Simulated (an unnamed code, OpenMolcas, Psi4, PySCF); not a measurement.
AgI: PBE, CCSD(T) and more

AgI (SMILES [Ag][I]) has 2 atoms, and is taken here as neutral and with spin multiplicity 3, which need not be its ground state.

Neighbour distances: Ag–I 2.54 Å. Single points, computed with Psi4 1.11. Settings: def2-TZVPPD (115 functions); unrestricted; core potential.

Method      Energy (hartree)  Correlation energy (hartree)  Dipole (D)  Wall time  Hardware                                             Notes
PBE         −444.65462        –                             1.78        15 s       1 thread, AMD EPYC 9R45 (Zen 5)
r²SCAN      −444.81836        –                             2.02        40 s       1 thread, AMD EPYC 9R45 (Zen 5)                      also forces
HF          −442.72843        –                             2.34        29 s       1 thread, Intel Xeon Platinum 8259CL (Cascade Lake)  also forces
B3LYP       −444.79862        –                             2.08        25 s       1 thread, Intel Xeon Platinum 8259CL (Cascade Lake)
PBE0        −444.65528        –                             2.31        12 s       1 thread, AMD EPYC 9R45 (Zen 5)
ωB97M-V     −444.54619        –                             0.88        87 s       1 thread, Intel Xeon Platinum 8259CL (Cascade Lake)
DSD-PBEP86  −444.18282        –                             –           20 s       1 thread, Intel Xeon 6975P-C (Granite Rapids)        4 frozen orbitals; density fitting for correlation
MP2         −443.87855        −1.15012                      –           20 s       1 thread, Intel Xeon Platinum 8259CL (Cascade Lake)  4 frozen orbitals
MP3         −443.79895        −1.07052                      –           44 s       1 thread, Intel Xeon 6975P-C (Granite Rapids)        4 frozen orbitals

No ratio to PBE is drawn for the higher levels, since the runs differ in hardware or settings.

The geometry is the same as above. Single points, computed with the unnamed code. Settings: def2-TZVPPD (115 functions); unrestricted; core potential. Each one ran with 1 thread of an Arm Neoverse V2.

Method   Energy (hartree)  Correlation energy (hartree)  Notes
PBE      −444.65462        –
r²SCAN   −444.81872        –
HF       −442.74155        –
MP2      −443.89114        −1.14959                      4 frozen orbitals
CCSD(T)  −443.86133        −1.11978                      4 frozen orbitals

No ratio to PBE is drawn for r²SCAN, MP2 or CCSD(T), because of different settings or searches for a lower state. MP2 gives 103 % of the correlation energy of CCSD(T).

The geometry is the same as above. Single points, computed with PySCF 2.14.0. Settings: def2-TZVPPD (115 functions); unrestricted; core potential. Each run used 1 thread of an Arm Neoverse V1.

Method  Energy (hartree)  Dipole (D)  Notes
PBE     −444.65462        1.78
r²SCAN  −444.81872        2.02
PBE0    −444.65529        2.31
B2PLYP  −444.39338        –           4 frozen orbitals

The geometry is the same as above. Single points, computed with OpenMolcas 26.06. Settings: def2-TZVPPD (115 functions); unrestricted; core potential. Each run used 1 thread of an Arm Neoverse V2.

Method  Energy (hartree)  Dipole (D)
PBE     −444.65462        1.78
r²SCAN  −444.81883        2.02
HF      −442.74155        3.85
PBE0    −444.65528        2.31

The CCSD(T) run was launched with:
    dft run job.yaml --threads 1 --pin off --max-ram 3480MiB --events-out events.jsonl --progress --plain --runs-dir runs

Each time is the wall time of a single run on a shared host, where other jobs can slow it. Results belong to these settings; their convergence is not shown here.
